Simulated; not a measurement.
# How long does r²SCAN take for CH2Cl2FSi?

CH2Cl2FSi (SMILES F[SiH][CH]Cl.[Cl]) has 7 atoms, and is taken here as neutral and with spin multiplicity 2. A run at the r²SCAN-D4/def2-SVP level (92 basis functions) took 3.0 s, on 2 threads of an Intel Xeon 6975P-C (Granite Rapids).

Neighbour distances include: C–Cl 1.72 Å, Si–F 1.60 Å, Si–C 1.80 Å, Si–H 1.46 Å. No bond of normal length joins CH2ClFSi and Cl, which come within 2.02 Å. Single points, run with an electronic-structure code. Settings: unrestricted. Hardware for each run: 2 threads of an Intel Xeon 6975P-C (Granite Rapids).

| Method | Basis | Energy (hartree) | Wall time | Notes |
| --- | --- | --- | --- | --- |
| r²SCAN-D4 | def2-SVP (92 functions) | −1348.33091 | 3.0 s | no search from other starts |
| HF | STO-3G (39 functions) | −1331.22844 | 0.75 s |  |

No ratio is drawn from the two times, since the runs differ in settings. ⟨S²⟩ of the unrestricted determinant reaches 1.46, against 0.75 for a pure spin state.

The r²SCAN-D4/def2-SVP run was launched with `dft run input.yaml --threads 2 --pin off --max-ram 4350MiB --events-out events.jsonl --progress --plain --runs-dir runs`.

Times are wall-clock times, each measured once on a host shared with other jobs, which makes it rough. The times of the program are those of a development build of December 2026. Unless noted, its times include a search for a lower state from other starts. Results belong to these settings; their convergence is not shown here.
